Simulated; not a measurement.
# C2H3O2: results and run times by method

C2H3O2 (SMILES O=[C]CO) has 7 atoms, and is taken here as neutral and with spin multiplicity 2. A geometry optimisation at the MP2/def2-TZVPP level (166 basis functions) took 13 min, on 2 threads of an Intel Xeon at 2.5 GHz (Skylake/Cascade Lake).

Neighbour distances at the start: C–O 1.20 to 1.40 Å, C–C 1.53 Å, O–H 0.98 Å, C–H 1.11 to 1.12 Å. Geometry optimisations, run with an electronic-structure code. Settings: unrestricted.

| Method | Basis | Energy (hartree) | Dipole (D) | Wall time | Hardware |
| --- | --- | --- | --- | --- | --- |
| PBE-D4 | def2-SVP (71 functions) | −227.96792 | 1.38 | 6.6 s | 2 threads, Intel Xeon Platinum 8375C (Ice Lake) |
| r²SCAN-D4 | def2-TZVPP (166 functions) | −228.37250 | 1.50 | 42 s | 4 threads, Arm Neoverse V1 |
| HF | 6-31G* (66 functions) | −227.14210 | 1.91 | 6.0 s | 2 threads, Intel Xeon Platinum 8375C (Ice Lake) |
| B3LYP-D4 | def2-TZVPP (166 functions) | −228.49924 | 1.57 | 21 s | 4 threads, Arm Neoverse V1 |
| PBE0-D4 | def2-TZVPP (166 functions) | −228.23901 | 1.45 | 5.7 min | 2 threads, Intel Xeon at 2.5 GHz (Skylake/Cascade Lake) |

No ratio to PBE-D4/def2-SVP is drawn for r²SCAN-D4/def2-TZVPP, B3LYP-D4/def2-TZVPP or PBE0-D4/def2-TZVPP, since the runs differ in hardware and settings. A busy host probably lengthened the run of PBE0-D4/def2-TZVPP.

Neighbour distances at the start: C–O 1.18 to 1.40 Å, C–C 1.51 Å, O–H 0.96 Å, C–H 1.09 to 1.10 Å. Geometry optimisation, computed with an electronic-structure code. Settings: def2-TZVPP (166 functions); unrestricted. MP2 (4 frozen orbitals) took 13 min on 2 threads of an Intel Xeon at 2.5 GHz (Skylake/Cascade Lake). Result: energy −228.01326 hartree, correlation energy −0.76797 hartree.

The MP2/def2-TZVPP run was launched with `dft run input.yaml --threads 2 --pin off --max-ram 5120MiB --backend cpu --events-out ev --progress --plain --runs-dir out`.

Times are wall-clock times, each measured once on a host shared with other jobs, which makes it rough. The program was a development build of December 2026, and later builds may differ in speed. Unless noted, its times include a search for a lower state from other starts. Results belong to these settings; their convergence is not shown here.
